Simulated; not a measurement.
# Ti4: results and run times by method

Ti4 has 4 atoms, and is taken here with a charge of +1 and with spin multiplicity 2. A run at the RPA@PBE/def2-TZVP level (180 basis functions) needed 19 s, on 4 threads of an Arm Neoverse V2, building on an earlier run. Every run below took under five minutes.

Neighbour distances: Ti–Ti 2.48 to 2.50 Å. Single points, computed with an electronic-structure code. Settings: def2-TZVP (180 functions); unrestricted; no search from other starts; started from an earlier run. Hardware for each run: 4 threads of an Arm Neoverse V2.

| Method | Energy (hartree) | Correlation energy (hartree) | Wall time | Notes |
| --- | --- | --- | --- | --- |
| PBE-D4 | −3396.61598 | – | 26 s |  |
| revPBE-D4 | −3397.10654 | – | 20 s |  |
| r²SCAN-D4 | −3397.31775 | – | 1.8 min | also forces |
| HF | −3393.24244 | – | 24 s |  |
| PBE0-D4 | −3396.58817 | – | 30 s |  |
| MP2 | −3394.36880 | −1.12636 | 24 s | 20 frozen orbitals |
| RPA@PBE | −3395.16547 | −2.43082 | 19 s | 20 frozen orbitals |

No ratio to PBE-D4 is drawn for the higher levels, because of different settings or a start from an earlier run. ⟨S²⟩ of the unrestricted determinant reaches 6.03, against 0.75 for a pure spin state.

The RPA@PBE run was launched with `dft run in.yaml --threads 4 --pin off --events-out ev --progress --plain --max-ram 4787MiB`.

Each time is the wall time of a single run on a shared host, where other jobs can slow it. The program was a development build of December 2026, and later builds may differ in speed. The results hold for the settings shown, and need not be converged.
